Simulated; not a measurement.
# Li2VOF5: results and run times by method

The system is a crystal of composition Li2VOF5. A run at the r²SCAN level (18 atoms, 6×5×3 k mesh) finished in 3.3 min, on 1 thread of an Intel Xeon Platinum 8488C (Sapphire Rapids). Every run below took under five minutes.

Cell: 18 atoms, space group Pc, edges of 5.097, 5.294 and 9.007 Å, angles of 90°, 122.7° and 90°, 11.37 Å³ per atom. Single points with forces, stress, populations and field gradients, run with an electronic-structure code. Settings: a 6×5×3 k mesh; no spin polarisation. Hardware for each run: 1 thread of an Intel Xeon Platinum 8488C (Sapphire Rapids).
- PBE (plane waves to 420 eV with PAW): 87 s; gap 2.63 eV, pressure −2.3 GPa, largest force 1.058 eV/Å
- r²SCAN (plane waves to 500 eV with PAW; also fields on a grid): 3.3 min; gap 2.96 eV, pressure −6.7 GPa, largest force 1.718 eV/Å

No ratio is drawn from the two times, since the runs differ in settings. The forces show that the atoms are well away from equilibrium. A busy host probably lengthened the runs of PBE and r²SCAN.

The r²SCAN run was launched with `dft run input.yaml --threads 1 --pin off --max-ram 2560MiB --backend cpu --events-out ev --progress --plain --runs-dir out`.

Times are wall-clock times, each measured once on a host shared with other jobs, which makes it rough. The times of the program are those of a development build of December 2026. Gaps are read on the k mesh, which can miss the band edges. Results belong to these settings; their convergence is not shown here.
